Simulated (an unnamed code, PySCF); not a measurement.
# How long does MP2 take for C2H3O2?

C2H3O2 has 7 atoms, and is taken here with a charge of −1 and with spin multiplicity 3, which need not be its ground state. A run at the MP2/def2-QZVPPD level (353 basis functions) finished in 1.9 min in the unnamed code, on 4 threads of an Arm Neoverse V2.

Neighbour distances: C–O 1.32 Å, C–C 1.50 Å, C–H 1.09 to 1.12 Å. Single points, computed with the unnamed code. Settings: unrestricted. Each run used 4 threads of an Arm Neoverse V2.

| Method | Basis | Energy (hartree) | Correlation energy (hartree) | Wall time | Notes |
| --- | --- | --- | --- | --- | --- |
| LDA | def2-TZVPPD | −226.69586 | – | 2.6 s |  |
| PBE-D4 | def2-TZVPPD | −228.24174 | – | 5.0 s |  |
| r²SCAN-D4 | def2-TZVPPD | −228.36941 | – | 7.3 s |  |
| B3LYP-D4 | def2-TZVPPD | −228.49480 | – | 4.0 s |  |
| PBE0-D4 | def2-SVPD (110 functions) | −227.97811 | – | 1.8 s |  |
| ωB97M-V | def2-TZVPPD | −228.39274 | – | 23 s |  |
| B2PLYP | def2-TZVPPD | −228.31033 | – | 9.3 s | 4 frozen orbitals |
| MP2 | def2-QZVPPD (353 functions) | −228.03836 | −0.82919 | 1.9 min | 4 frozen orbitals |
| CCSD(T) | def2-TZVPPD | −228.04442 | −0.84469 | 4.4 min | 4 frozen orbitals |

No ratio to PBE-D4/def2-TZVPPD is drawn for the higher levels, because of different settings or searches for a lower state. The T1 diagnostic reaches 0.057, so coupled cluster is less dependable here than usual.

Another geometry was used too. Neighbour distances: C–O 1.24 Å, C–C 1.59 Å, C–H 1.09 Å. Single points, run with PySCF 2.14.0. Settings: aug-cc-pVDZ (119 functions); unrestricted. Hardware for each run: 1 thread of an Arm Neoverse V1.

| Method | Energy (hartree) | Notes |
| --- | --- | --- |
| M06-L | −228.37776 |  |
| PBE0 | −228.15997 |  |
| B2PLYP | −228.20777 | 4 frozen orbitals |

The highest filled level lies above zero in at least one run, where the extra charge is then held only by the finite basis.

The MP2/def2-QZVPPD run was launched with `dft run input.yaml --threads 4 --pin off --max-ram 10240MiB --backend cpu --events-out ev --progress --plain --runs-dir out`.

Each time is the wall time of a single run on a shared host, where other jobs can slow it. The unnamed code was a development build of December 2026, and later builds may differ in speed. Unless noted, its times include a search for a lower state from other starts. The results hold for the settings shown, and need not be converged.
